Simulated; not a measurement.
# How long does PBE0 take for BN2H3F2?

BN2H3F2 (SMILES NNB(F)F) has 8 atoms, and is taken here as neutral and with spin multiplicity 3, which need not be its ground state. A run at the PBE0/def2-TZVPD level (218 basis functions) took 12 s, on 1 thread of an AMD EPYC 9R45 (Zen 5). Every run below took under a minute.

Neighbour distances: B–F 1.33 Å, N–N 1.40 Å, B–N 1.40 Å, N–H 1.01 to 1.02 Å. Single point, run with an electronic-structure code. Settings: def2-TZVPD (218 functions); unrestricted. PBE0 took 12 s on 1 thread of an AMD EPYC 9R45 (Zen 5). Result: energy −335.53781 hartree.

Another geometry was used too. Neighbour distances: B–F 1.33 Å, N–N 1.42 Å, B–N 1.38 Å, N–H 1.01 to 1.02 Å. Single point, computed with an electronic-structure code. Settings: def2-SVP (85 functions); unrestricted; no search from other starts. r²SCAN-D4 took 2.1 s on 1 thread of an AMD EPYC 9R45 (Zen 5). Result: energy −335.31656 hartree.

The PBE0/def2-TZVPD run was launched with `dft run input.yaml --threads 1 --pin off --max-ram 2610MiB --events-out events.jsonl --progress --plain --runs-dir runs`.

Times are wall-clock times, each measured once on a shared host, where other jobs can slow it. The times of the program are those of a development build of December 2026. Unless noted, its times include a search for a lower state from other starts. Results belong to these settings; their convergence is not shown here.
